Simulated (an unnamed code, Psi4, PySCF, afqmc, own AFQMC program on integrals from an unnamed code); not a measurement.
SiH4: results and run times by method

SiH4 has 5 atoms, and is taken here as neutral and with spin multiplicity 3, which need not be its ground state. A run at the CCSDT(Q)/cc-pVTZ level (90 basis functions) finished in 4.0 s in the unnamed code, on one NVIDIA H100 GPU and 2 threads of an AMD EPYC 7R13 (Zen 3).

Neighbour distances: Si–H 1.53 Å. The geometry need not be a minimum. Single points, run with the unnamed code.

Method         Basis                       Energy (hartree)  Correlation energy (hartree)  Wall time  Hardware                                            Notes
PBE            cc-pVTZ (90 functions)      −291.56710        –                             1.5 s      1 × NVIDIA H100 + 2 threads, AMD EPYC 7R13 (Zen 3)  unrestricted
r²SCAN         cc-pVTZ (90 functions)      −291.69893        –                             1.5 s      1 × NVIDIA H100 + 2 threads, AMD EPYC 7R13 (Zen 3)  unrestricted
HF             cc-pVTZ (90 functions)      −291.06860        –                             1.6 s      1 thread, AMD EPYC 7R13 (Zen 3)                     unrestricted
HSE06          cc-pVTZ (90 functions)      −291.58559        –                             1.4 s      1 × NVIDIA H100 + 2 threads, AMD EPYC 7R13 (Zen 3)  unrestricted
PBE0           cc-pVTZ (90 functions)      −291.59270        –                             1.3 s      1 × NVIDIA H100 + 2 threads, AMD EPYC 7R13 (Zen 3)  unrestricted
ωB97M-V        cc-pVTZ (90 functions)      −291.66853        –                             1.9 s      1 × NVIDIA H100 + 2 threads, AMD EPYC 7R13 (Zen 3)  unrestricted
B2PLYP         cc-pVTZ (90 functions)      −291.58355        –                             1.4 s      1 × NVIDIA H100 + 2 threads, AMD EPYC 7R13 (Zen 3)  5 frozen orbitals; unrestricted
MP2            6-31++G** (47 functions)    −291.69305        −0.10996                      0.72 s     1 thread, Arm Neoverse V1                           5 frozen orbitals; unrestricted; scalar-relativistic; also forces
RPA@PBE        cc-pVTZ (90 functions)      −291.38182        −0.32738                      1.6 s      1 × NVIDIA H100 + 2 threads, AMD EPYC 7R13 (Zen 3)  5 frozen orbitals; unrestricted
MRCISD+Q(4,4)  cc-pVTZ (90 functions)      −291.25640        –                             2.3 s      1 × NVIDIA H100 + 2 threads, AMD EPYC 7R13 (Zen 3)  frozen core; restricted open-shell
CCSD(T)        cc-pVTZ (90 functions)      −291.25594        −0.18732                      1.8 s      1 × NVIDIA H100 + 2 threads, AMD EPYC 7R13 (Zen 3)  5 frozen orbitals; unrestricted
CCSD(T)        def2-QZVPP (190 functions)  −291.27049        −0.19576                      3.6 s      1 × NVIDIA H100 + 1 thread, AMD EPYC 7R13 (Zen 3)   5 frozen orbitals; unrestricted
CCSDT          cc-pVDZ (38 functions)      −291.21162        −0.15845                      3.2 s      1 thread, Arm Neoverse V1                           5 frozen orbitals; unrestricted
CCSDT(Q)       cc-pVTZ (90 functions)      −291.25752        −0.18890                      4.0 s      1 × NVIDIA H100 + 2 threads, AMD EPYC 7R13 (Zen 3)  5 frozen orbitals; unrestricted
CCSDTQ         cc-pVDZ (38 functions)      −291.21180        −0.15863                      19 s       1 × NVIDIA H100 + 2 threads, AMD EPYC 7R13 (Zen 3)  5 frozen orbitals; unrestricted
full CI        cc-pVDZ (38 functions)      −291.21180        –                             56 s       1 × NVIDIA H100 + 2 threads, AMD EPYC 7R13 (Zen 3)  5 frozen orbitals; restricted open-shell

No ratio to PBE/cc-pVTZ is drawn for the higher levels, because of different hardware or settings or searches for a lower state. CCSDT(Q)/cc-pVTZ lies 1.58 millihartree below CCSD(T)/cc-pVTZ.

The geometry is the same as above. Single points, computed with afqmc (an in-house AFQMC program). Settings: unrestricted; 8 correlated electrons; integrals made beforehand.

Method    Basis                   Energy (hartree)  Hardware                                             Notes
AFQMC/HF  6-31G (21 functions)    −291.08299        1 × NVIDIA H100 + 2 threads, AMD EPYC 7R13 (Zen 3)   phaseless, with the HF trial state; statistical error 0.42 millihartree
AFQMC/HF  cc-pVDZ (38 functions)  −291.20788        1 thread, Intel Xeon Platinum 8259CL (Cascade Lake)  phaseless, with the HF trial state; statistical error 1.42 millihartree

Another geometry was used too. Neighbour distances: Si–H 1.48 Å. Single points, computed with Psi4 1.11. Settings: cc-pVTZ (90 functions); unrestricted.

Method  Energy (hartree)  Correlation energy (hartree)  Dipole (D)  Hardware                                                     Notes
PBE     −291.41850        –                             1.25        1 thread, AMD EPYC 9R45 (Zen 5)                              also forces
r²SCAN  −291.54568        –                             1.52        1 thread, Intel Xeon Platinum 8223CL (Skylake/Cascade Lake)  also forces
HF      −290.92893        –                             2.84        1 thread, AMD EPYC 9R45 (Zen 5)                              also forces
HSE06   −291.45640        –                             1.74        1 thread, Intel Xeon Platinum 8223CL (Skylake/Cascade Lake)  also forces
B2PLYP  −291.43121        –                             –           1 thread, Intel Xeon Platinum 8488C (Sapphire Rapids)        5 frozen orbitals; density fitting for correlation
MP2     −291.06347        −0.13454                      –           1 thread, AMD EPYC 9R45 (Zen 5)                              5 frozen orbitals
MP3     −291.08821        −0.15928                      –           1 thread, Intel Xeon Platinum 8275CL (Skylake/Cascade Lake)  5 frozen orbitals

The geometry is the same as just above. Single points, run with PySCF 2.14.0. Settings: STO-3G (13 functions); unrestricted. Each one ran with 1 thread of an Arm Neoverse V1.

Method   Energy (hartree)  Correlation energy (hartree)  Dipole (D)  Notes
PBE      −287.87880        –                             0.20
r²SCAN   −288.02153        –                             0.20
HF       −287.40295        –                             0.67
B3LYP    −288.04158        –                             0.08
B2PLYP   −287.86184        –                             –           5 frozen orbitals
MP2      −287.44685        −0.04391                      –           5 frozen orbitals
CISD     −287.49892        −0.09597                      –           5 frozen orbitals
CCSD(T)  −287.50966        −0.10672                      –           5 frozen orbitals
CCSDT    −287.51078        −0.10783                      –           5 frozen orbitals

CCSDT lies 1.12 millihartree below CCSD(T).

The CCSDT(Q)/cc-pVTZ run was launched with:
    dft run in.yaml --threads 2 --pin off --events-out ev --progress --plain --max-ram 16896MiB --backend cuda --devices 0, --max-vram 18GiB

Times are wall-clock times, each measured once on a host shared with other jobs, which makes it rough. Other jobs may have used the GPU too. The unnamed code was a development build of December 2026, and later builds may differ in speed. Unless noted, its times include a search for a lower state from other starts. Results belong to these settings; their convergence is not shown here.
